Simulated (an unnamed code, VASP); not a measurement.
# What PBE and HSE06 cost for Si16HO32

The system is a supercell of composition Si16HO32 with a charge of +1 per cell. A run at the HSE06 level (49 atoms, 1×1×1 k mesh) finished in 14 s in the unnamed code, on 8 threads of an Intel Xeon Platinum 8488C (Sapphire Rapids), building on an earlier run.

Cell: 49 atoms, edges of 10.098 Å, angles of 119.6°, 119.6° and 90.7°, 14.95 Å³ per atom. Single points with forces, run with the unnamed code. Settings: a 1×1×1 k mesh; no spin polarisation.

| Method | Basis | Gap (eV) | Largest force (eV/Å) | Wall time | Hardware | Notes |
| --- | --- | --- | --- | --- | --- | --- |
| PBE | PAW (an earlier set), 420 eV | 5.08 | 0.022 | 1.0 s | 8 threads, Intel Xeon Platinum 8488C (Sapphire Rapids) | started from an earlier run |
| r²SCAN | PAW (an earlier set), 500 eV | 5.72 | 0.360 | 3.6 s | 8 threads, Intel Xeon Platinum 8488C (Sapphire Rapids) |  |
| HSE06 | PAW (an earlier set), 420 eV | 6.89 | 0.501 | 14 s | 8 threads, Intel Xeon Platinum 8488C (Sapphire Rapids) | started from an earlier run; also populations and analysis of states |
| HSE06 | PAW (an earlier set), 420 eV | 6.89 | 0.501 | 5.3 s | 1 × NVIDIA H100 + 2 threads, AMD EPYC 7R13 (Zen 3) | started from an earlier run; also populations and analysis of states |

No ratio to PBE is drawn for r²SCAN, HSE06 (CPU) or HSE06 (GPU), since the runs differ in hardware or settings. From PBE to HSE06 (CPU) the gap goes from 5.08 to 6.89 eV.

The cell is the same as above. Single points with forces and stress, run with VASP 6.6.1. Settings: a 1×1×1 k mesh; no spin polarisation. Each run used 1 MPI rank on an Intel Xeon.

| Method | Basis | Largest force (eV/Å) | Notes |
| --- | --- | --- | --- |
| PBE | PAW (H, O, Si), 520 eV | 0.092 |  |
| r²SCAN | PAW (H, O, Si), 580 eV | 0.338 |  |
| HSE06 | PAW (H, O, Si), 520 eV | 0.420 | PRECFOCK = Fast |

The HSE06 (unnamed code, CPU) run was launched with `dft run input.yaml --threads 8 --pin off --max-ram 19783MiB --backend cpu --events-out ev --progress --plain --runs-dir out`.

Each time is the wall time of a single run on a host shared with other jobs, which makes it rough. Other jobs may have used the GPU too. The times of the unnamed code are those of a development build of December 2026. Gaps lie between the cell's highest filled and lowest empty level on the k mesh. The 1×1×1 mesh is coarse, and a denser one would cost more. Results belong to these settings; their convergence is not shown here.
